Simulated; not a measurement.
# How long does CCSD(T) take for C5H4ClFO?

C5H4ClFO (SMILES Cc1occ(F)c1Cl) has 12 atoms, and is taken here as neutral and with spin multiplicity 1. A run at the CCSD(T)/def2-SVP level (136 basis functions) needed 26 s, on 4 threads of an Arm Neoverse V1.

Neighbour distances include: C–Cl 1.71 Å, C–F 1.32 Å, C–O 1.35 Å, C–C 1.36 to 1.48 Å. Single points, computed with an electronic-structure code. Each one ran with 4 threads of an Arm Neoverse V1.

| Method | Basis | Energy (hartree) | Correlation energy (hartree) | Wall time | Notes |
| --- | --- | --- | --- | --- | --- |
| MP2 | def2-TZVPP (315 functions) | −827.03909 | −1.46030 | 9.3 s | 12 frozen orbitals |
| CCSD(T) | def2-SVP (136 functions) | −826.22869 | −1.23700 | 26 s | 12 frozen orbitals |

No cost ratio is given, since the runs differ in settings.

Another geometry was used too. Neighbour distances include: C–Cl 1.71 Å, C–F 1.33 Å, C–O 1.35 Å, C–C 1.36 to 1.48 Å. Single point, run with an electronic-structure code. Settings: def2-SVP (136 functions); no search from other starts. r²SCAN-D4 took 1.8 s on 4 threads of an Arm Neoverse V1. Result: energy −827.53090 hartree.

The CCSD(T)/def2-SVP run was launched with `dft run input.yaml --threads 4 --pin off --max-ram 7830MiB --events-out events.jsonl --progress --plain --runs-dir runs`.

Times are wall-clock times, each measured once on a host shared with other jobs, which makes it rough. The times of the program are those of a development build of December 2026. Unless noted, its times include a search for a lower state from other starts. The results hold for the settings shown, and need not be converged.
